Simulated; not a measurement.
# How long does PBE0 take for C9H17N2NbO?

C9H17N2NbO has 30 atoms, and is taken here with a charge of −1 and with spin multiplicity 2. A run at the PBE0-D4/def2-SVP level (284 basis functions) took 2.4 min, on 4 threads of an Arm Neoverse V2.

Neighbour distances include: Nb–O 1.72 Å, Nb–N 2.01 Å, Nb–C 2.50 to 2.60 Å, C–N 1.44 to 1.45 Å. Single points, run with an electronic-structure code. Settings: def2-SVP (284 functions); unrestricted; no search from other starts; core potential. Hardware for each run: 4 threads of an Arm Neoverse V2.
- PBE-D4 (started from an earlier run): 19 s; energy −593.96985 hartree
- PBE0-D4: 2.4 min; energy −593.97701 hartree

No ratio is drawn from the two times, since the runs differ in settings. The highest filled level lies above zero in at least one run, where the extra charge is then held only by the finite basis.

The PBE0-D4 run was launched with `dft run in.yaml --threads 4 --pin off --events-out ev --progress --plain --max-ram 6963MiB`.

Times are wall-clock times, each measured once on a host shared with other jobs, which makes it rough. The times of the program are those of a development build of December 2026. Results belong to these settings; their convergence is not shown here.
